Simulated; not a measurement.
# C2H6AlFS at 8 levels of theory: results, times and hardware

C2H6AlFS (SMILES [CH3][AlH][S]CF) has 11 atoms, and is taken here as neutral and with spin multiplicity 1. A run at the CCSD(T)/def2-TZVPP level (261 basis functions) took 2.3 min, on 4 threads of an Arm Neoverse V1. Every run below took under five minutes.

Neighbour distances include: Al–S 2.19 Å, C–S 1.81 Å, Al–C 1.94 Å, C–F 1.37 Å. Single points, run with an electronic-structure code. Hardware for each run: 4 threads of an Arm Neoverse V1.

| Method | Basis | Energy (hartree) | Correlation energy (hartree) | HOMO–LUMO gap (eV) | Dipole (D) | Wall time | Notes |
| --- | --- | --- | --- | --- | --- | --- | --- |
| PBE-D4 | def2-TZVPP (261 functions) | −819.90757 | – | 4.65 | 1.61 | 2.5 s | also forces |
| r²SCAN-D4 | def2-TZVPP (261 functions) | −820.27330 | – | 5.23 | 1.68 | 4.7 s | also forces |
| PBE0-D4 | def2-TZVPP (261 functions) | −819.97540 | – | 6.58 | – | 3.0 s |  |
| ωB97M-V | def2-TZVPP (261 functions) | −820.30555 | – | 10.38 | 1.78 | 11 s | also forces |
| ωB97X-V | def2-TZVPP (261 functions) | −820.26000 | – | 10.81 | – | 8.0 s |  |
| B2PLYP | def2-TZVPP (261 functions) | −820.04232 | – | – | – | 5.5 s | 13 frozen orbitals |
| MP2 | def2-QZVPP (491 functions) | −819.19138 | −0.92014 | – | – | 21 s | 13 frozen orbitals |
| CCSD(T) | def2-TZVPP (261 functions) | −819.17972 | −0.93481 | – | – | 2.3 min | 13 frozen orbitals |

With matching settings and hardware, r²SCAN-D4/def2-TZVPP took about 1.9 times as long as PBE-D4/def2-TZVPP, and ωB97M-V/def2-TZVPP about 4.5 times. No ratio to PBE-D4/def2-TZVPP is drawn for the other higher levels, since the runs differ in settings.

The CCSD(T)/def2-TZVPP run was launched with `dft run in.yaml --threads 4 --pin off --events-out ev --progress --plain --max-ram 10444MiB`.

Each time is the wall time of a single run on a shared host, where other jobs can slow it. The program was a development build of December 2026, and later builds may differ in speed. Unless noted, its times include a search for a lower state from other starts. Results belong to these settings; their convergence is not shown here.
